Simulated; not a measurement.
# CH3BBr at 4 levels of theory: results, times and hardware

CH3BBr (SMILES [CH2]BBr) has 6 atoms, and is taken here as neutral and with spin multiplicity 2. A run at the CCSD(T)/def2-SVP level (75 basis functions) needed 13 s, on 1 thread of an Arm Neoverse V2. Every run below took under a minute.

Neighbour distances: B–Br 1.94 Å, B–C 1.52 Å, C–H 1.09 Å, B–H 1.19 Å. Single points, run with an electronic-structure code. Settings: unrestricted. Each one ran with 1 thread of an Arm Neoverse V2.

| Method | Basis | Energy (hartree) | Correlation energy (hartree) | Dipole (D) | Wall time | Notes |
| --- | --- | --- | --- | --- | --- | --- |
| PBE0 | def2-TZVPD (158 functions) | −2638.52960 | – | 1.85 | 9.6 s | also forces |
| MP2 | def2-TZVPP (152 functions) | −2637.25297 | −0.51511 | – | 5.4 s | 11 frozen orbitals |
| CCSD(T) | def2-SVP (75 functions) | −2636.81906 | −0.46701 | – | 13 s | 11 frozen orbitals |

No ratio to PBE0/def2-TZVPD is drawn for MP2/def2-TZVPP or CCSD(T)/def2-SVP, since the runs differ in settings.

Another geometry was used too. Neighbour distances: B–Br 1.90 Å, B–C 1.49 Å, C–H 1.08 Å, B–H 1.17 Å. Single point, computed with an electronic-structure code. Settings: def2-SVP (75 functions); unrestricted; no search from other starts. r²SCAN-D4 took 2.9 s on 1 thread of an Arm Neoverse V2. Result: energy −2638.48130 hartree.

The CCSD(T)/def2-SVP run was launched with `dft run input.yaml --threads 1 --pin off --max-ram 2610MiB --events-out events.jsonl --progress --plain --runs-dir runs`.

Times are wall-clock times, each measured once on a shared host, where other jobs can slow it. The program was a development build of December 2026, and later builds may differ in speed. Unless noted, its times include a search for a lower state from other starts. The results hold for the settings shown, and need not be converged.
